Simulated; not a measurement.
# CdZn7Te8 at 2 levels of theory: results, times and hardware

The system is a periodic cell of composition CdZn7Te8. A run at the r²SCAN level (64 atoms, 1×1×1 shifted k mesh) needed 17 s, on one NVIDIA H100 GPU and 4 threads of an AMD EPYC 7R13 (Zen 3).

Cell: 64 atoms, space group Cm, edges of 12.236 Å, angles of 90°, 28.63 Å³ per atom. Single point with forces, populations and analysis of states, run with an electronic-structure code. Settings: plane waves to 500 eV with PAW; a 1×1×1 shifted k mesh; no spin polarisation; symmetry off. r²SCAN took 17 s on one NVIDIA H100 GPU and 4 threads of an AMD EPYC 7R13 (Zen 3). Result: gap 2.49 eV, largest force 0.040 eV/Å.

Starting cell: 64 atoms, space group P1, edges of 12.233 Å, angles of 90°, 28.61 Å³ per atom. Relaxation of the atoms and part of the cell, computed with an electronic-structure code. Further output: populations and fields on a grid. Settings: plane waves to 420 eV with PAW; a 1×1×1 shifted k mesh; no spin polarisation; symmetry off. PBEsol took 21 s on one NVIDIA H100 GPU and 4 threads of an AMD EPYC 7R13 (Zen 3). Result: relaxed volume 28.63 Å³/atom, gap 1.98 eV.

The r²SCAN run was launched with `dft run in.yaml --threads 4 --pin off --max-ram 61750MiB --runs-dir r --events-out ev --progress --plain --backend cuda --devices 0, --max-vram 37GiB`.

Each time is the wall time of a single run on a shared host, where other jobs can slow it. Other jobs may have used the GPU too. The times of the program are those of a development build of December 2026. Gaps are read on the k mesh, which can miss the band edges. The results hold for the settings shown, and need not be converged.
